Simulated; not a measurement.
# C3H4CaLi at 2 levels of theory: results, times and hardware

C3H4CaLi has 9 atoms, and is taken here as neutral and with spin multiplicity 2. A run at the r²SCAN-D4/def2-SVP level (95 basis functions) took 4.5 s, on 2 threads of an Arm Neoverse V1. Every run below took under ten seconds.

Neighbour distances include: Ca–C 2.43 to 3.14 Å, C–C 1.27 to 1.40 Å, Li–C 2.05 to 2.14 Å, Ca–H 1.88 Å. Single points, computed with an electronic-structure code. Settings: unrestricted. Each one ran with 2 threads of an Arm Neoverse V1.
- r²SCAN-D4 (def2-SVP, 95 functions; no search from other starts): 4.5 s; energy −801.42194 hartree
- HF (STO-3G, 37 functions): 0.76 s; energy −791.64598 hartree

No ratio is drawn from the two times, since the runs differ in settings.

The r²SCAN-D4/def2-SVP run was launched with `dft run input.yaml --threads 2 --pin off --max-ram 4350MiB --events-out events.jsonl --progress --plain --runs-dir runs`.

Each time is the wall time of a single run on a host shared with other jobs, which makes it rough. The program was a development build of December 2026, and later builds may differ in speed. Unless noted, its times include a search for a lower state from other starts. Results belong to these settings; their convergence is not shown here.
